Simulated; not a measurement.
# The cost of calculations on CH7GaSSi

CH7GaSSi has 11 atoms, and is taken here with a charge of +1 and with spin multiplicity 2. A run at the ωB97/def2-TZVP level (195 basis functions) finished in 6.5 s, on 4 threads of an AMD EPYC 9R45 (Zen 5).

Neighbour distances include: Ga–C 1.77 Å, Si–S 2.27 Å, Si–C 1.95 Å, Ga–H 1.63 to 1.69 Å. The geometry need not be a minimum. Single point with forces, computed with an electronic-structure code. Settings: cc-pVDZ (112 functions); restricted open-shell. B97 took 8.0 s on 4 threads of an AMD EPYC 9R45 (Zen 5). Result: energy −2654.18176 hartree.

Another geometry was used too. Neighbour distances include: Ga–C 1.81 Å, Si–S 1.97 Å, Si–C 1.71 Å, Ga–H 1.44 Å. The geometry need not be a minimum. Single point, computed with an electronic-structure code. Settings: def2-TZVP (195 functions); unrestricted. ωB97 took 6.5 s on 4 threads of an AMD EPYC 9R45 (Zen 5). Result: energy −2654.60739 hartree.

The ωB97/def2-TZVP run was launched with `dft run in.yaml --threads 4 --pin off --events-out ev --progress --plain --max-ram 10444MiB`.

Each time is the wall time of a single run on a host shared with other jobs, which makes it rough. The program was a development build of December 2026, and later builds may differ in speed. Unless noted, its times include a search for a lower state from other starts. Results belong to these settings; their convergence is not shown here.
